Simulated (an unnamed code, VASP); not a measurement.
# LiCuF4: PBEsol and r²SCAN

The system is a crystal of composition LiCuF4. A relaxation of cell and atoms at the r²SCAN+rVV10 level (12 atoms, 6×6×6 k mesh) needed 2.8 min in the unnamed code, on 4 threads of an Arm Neoverse V2.

Starting cell: 12 atoms, space group P2_1/c, edges of 5.529, 4.831 and 5.758 Å, angles of 90°, 119.2° and 90°, 11.19 Å³ per atom. Relaxation of cell and atoms, run with the unnamed code. Settings: plane waves to 500 eV with PAW; a 6×6×6 k mesh; no spin polarisation. r²SCAN+rVV10 took 2.8 min on 4 threads of an Arm Neoverse V2. Result: relaxed volume 10.65 Å³/atom, gap 0.98 eV.

The cell is the same as at the start above. Single point with forces and stress, run with VASP 6.6.1. Settings: plane waves to 750 eV with PAW (Cu, F, Li_sv); a 4×4×4 k mesh; no spin polarisation; PBEsol. Result: gap 0.73 eV, pressure 0.5 GPa, largest force 0.165 eV/Å.

The r²SCAN+rVV10 run was launched with `dft run input.yaml --threads 4 --pin off --max-ram 4608MiB --backend cpu --events-out ev --progress --plain --runs-dir out`.

Each time is the wall time of a single run on a shared host, where other jobs can slow it. The unnamed code was a development build of December 2026, and later builds may differ in speed. Gaps are read on the k mesh, which can miss the band edges. Results belong to these settings; their convergence is not shown here.
